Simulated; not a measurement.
# Zn2Se: results and run times by method

Zn2Se has 3 atoms, and is taken here with a charge of +1 and with spin multiplicity 2. A run at the CCSD(T)/def2-TZVP level (144 basis functions) took 39 s, on 4 threads of an Arm Neoverse V1, building on an earlier run. Every run below took under a minute.

Neighbour distances: Zn–Se 2.31 Å. Single points, run with an electronic-structure code. Settings: def2-TZVP (144 functions); unrestricted; no search from other starts; started from an earlier run. Hardware for each run: 4 threads of an Arm Neoverse V1.

| Method | Energy (hartree) | Correlation energy (hartree) | Wall time | Notes |
| --- | --- | --- | --- | --- |
| BLYP-D4 | −5960.32173 | – | 3.0 s |  |
| PBE-D4 | −5959.20580 | – | 3.0 s | also forces |
| B97M-V | −5958.93636 | – | 11 s |  |
| r²SCAN-D4 | −5960.04581 | – | 7.0 s |  |
| HF | −5955.23288 | – | 4.7 s |  |
| B3LYP-D4 | −5960.23329 | – | 4.3 s |  |
| PBE0-D4 | −5959.31287 | – | 4.5 s |  |
| ωB97X-V | −5959.50929 | – | 19 s |  |
| RPA@PBE | −5956.52316 | −1.38331 | 4.1 s | 27 frozen orbitals |
| CCSD(T) | −5956.24309 | −1.01021 | 39 s | 27 frozen orbitals |

No ratio to PBE-D4 is drawn for the higher levels, since the runs differ in settings.

The CCSD(T) run was launched with `dft run in.yaml --threads 4 --pin off --events-out ev --progress --plain --max-ram 3916MiB`.

Times are wall-clock times, each measured once on a host shared with other jobs, which makes it rough. The times of the program are those of a development build of December 2026. The results hold for the settings shown, and need not be converged.
